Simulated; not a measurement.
# Timings for C2H4Al2: BLYP, CCSD(T) and more

C2H4Al2 has 8 atoms, and is taken here as neutral and with spin multiplicity 1. A run at the CCSD(T)/def2-TZVPP level (202 basis functions) took 62 s, on 2 threads of an Arm Neoverse V1. Every run below took under five minutes.

Neighbour distances include: Al–Al 2.37 Å, Al–C 1.86 to 2.46 Å, C–C 1.35 Å, Al–H 1.57 to 1.58 Å. Single points, computed with an electronic-structure code. Hardware for each run: 2 threads of an Arm Neoverse V1.

| Method | Basis | Energy (hartree) | Correlation energy (hartree) | HOMO–LUMO gap (eV) | Dipole (D) | Wall time | Notes |
| --- | --- | --- | --- | --- | --- | --- | --- |
| BLYP-D4 | def2-TZVPP (202 functions) | −563.40928 | – | 3.03 | – | 4.6 s |  |
| revPBE-D4 | def2-TZVPP (202 functions) | −563.31910 | – | 3.08 | – | 3.4 s |  |
| B97M-V | def2-TZVPP (202 functions) | −563.31946 | – | 3.39 | – | 17 s |  |
| r²SCAN-D4 | def2-TZVPP (202 functions) | −563.32428 | – | 3.36 | 0.82 | 8.5 s | also forces |
| CAM-B3LYP-D4 | def2-TZVPP (202 functions) | −563.38039 | – | 6.83 | – | 6.5 s |  |
| HSE06-D4 | def2-TZVPP (202 functions) | −563.08368 | – | 3.97 | – | 6.5 s |  |
| PBE0-D4 | def2-TZVPP (202 functions) | −563.10041 | – | 4.73 | – | 6.0 s |  |
| B2PLYP | def2-TZVPP (202 functions) | −563.11335 | – | – | – | 11 s | 12 frozen orbitals |
| MP2 | def2-QZVPP (374 functions) | −562.35639 | −0.50740 | – | – | 40 s | 12 frozen orbitals |
| RPA@PBE | def2-TZVPP (202 functions) | −562.62160 | −0.83946 | – | – | 10 s | 12 frozen orbitals |
| CCSD(T) | def2-TZVPP (202 functions) | −562.36981 | −0.53775 | – | – | 62 s | 12 frozen orbitals |

On like hardware and at like settings, B2PLYP/def2-TZVPP took about 2.3 times as long as BLYP-D4/def2-TZVPP, RPA@PBE/def2-TZVPP about 2.2 times and CCSD(T)/def2-TZVPP about 13 times. No ratio to BLYP-D4/def2-TZVPP is drawn for r²SCAN-D4/def2-TZVPP or MP2/def2-QZVPP, since the runs differ in settings.

The CCSD(T)/def2-TZVPP run was launched with `dft run in.yaml --threads 2 --pin off --events-out ev --progress --plain --max-ram 4352MiB`.

Each time is the wall time of a single run on a host shared with other jobs, which makes it rough. The times of the program are those of a development build of December 2026. Unless noted, its times include a search for a lower state from other starts. The results hold for the settings shown, and need not be converged.
